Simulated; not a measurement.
# What HF and r²SCAN cost for C2H8LiNSi

C2H8LiNSi (SMILES [Li][N]([SiH3])CC) has 13 atoms, and is taken here as neutral and with spin multiplicity 1. A run at the r²SCAN-D4/def2-SVP level (109 basis functions) needed 2.6 s, on 2 threads of an Arm Neoverse V1. Every run below took under ten seconds.

Neighbour distances include: Si–N 1.70 Å, C–N 1.44 Å, C–C 1.52 Å, Li–N 1.77 Å. Single points, computed with an electronic-structure code. Each run used 2 threads of an Arm Neoverse V1.
- r²SCAN-D4 (def2-SVP, 109 functions; no search from other starts): 2.6 s; energy −432.49366 hartree
- HF (STO-3G, 37 functions): 0.20 s; energy −426.16027 hartree

No cost ratio is given, since the runs differ in settings.

The r²SCAN-D4/def2-SVP run was launched with `dft run input.yaml --threads 2 --pin off --max-ram 4350MiB --events-out events.jsonl --progress --plain --runs-dir runs`.

Times are wall-clock times, each measured once on a host shared with other jobs, which makes it rough. The program was a development build of December 2026, and later builds may differ in speed. Unless noted, its times include a search for a lower state from other starts. The results hold for the settings shown, and need not be converged.
